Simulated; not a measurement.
# What PBE and CCSD(T) cost for NH3Te

NH3Te (SMILES N[TeH]) has 5 atoms, and is taken here as neutral and with spin multiplicity 1. A run at the CCSD(T)/def2-TZVPP level (123 basis functions) took 12 s, on 2 threads of an Arm Neoverse V1. Every run below took under a minute.

Neighbour distances: N–Te 2.03 Å, Te–H 1.66 Å, N–H 1.01 Å. Single points, computed with an electronic-structure code. Settings: def2-TZVPP (123 functions); core potential. Each one ran with 2 threads of an Arm Neoverse V1.

| Method | Energy (hartree) | Correlation energy (hartree) | HOMO–LUMO gap (eV) | Wall time | Notes |
| --- | --- | --- | --- | --- | --- |
| PBE-D4 | −324.51466 | – | – | 1.5 s |  |
| r²SCAN-D4 | −324.65916 | – | – | 2.3 s |  |
| B3LYP-D4 | −324.68546 | – | – | 1.4 s |  |
| PBE0-D4 | −324.53380 | – | 5.18 | 1.2 s |  |
| ωB97M-V | −324.52974 | – | – | 5.5 s |  |
| CCSD(T) | −323.90024 | −0.69961 | – | 12 s | 5 frozen orbitals |

With matching settings and hardware, r²SCAN-D4 took about 1.6 times as long as PBE-D4, ωB97M-V about 3.7 times and CCSD(T) about 8.1 times.

The CCSD(T) run was launched with `dft run in.yaml --threads 2 --pin off --events-out ev --progress --plain --max-ram 4352MiB`.

Each time is the wall time of a single run on a host shared with other jobs, which makes it rough. The program was a development build of December 2026, and later builds may differ in speed. Unless noted, its times include a search for a lower state from other starts. Results belong to these settings; their convergence is not shown here.
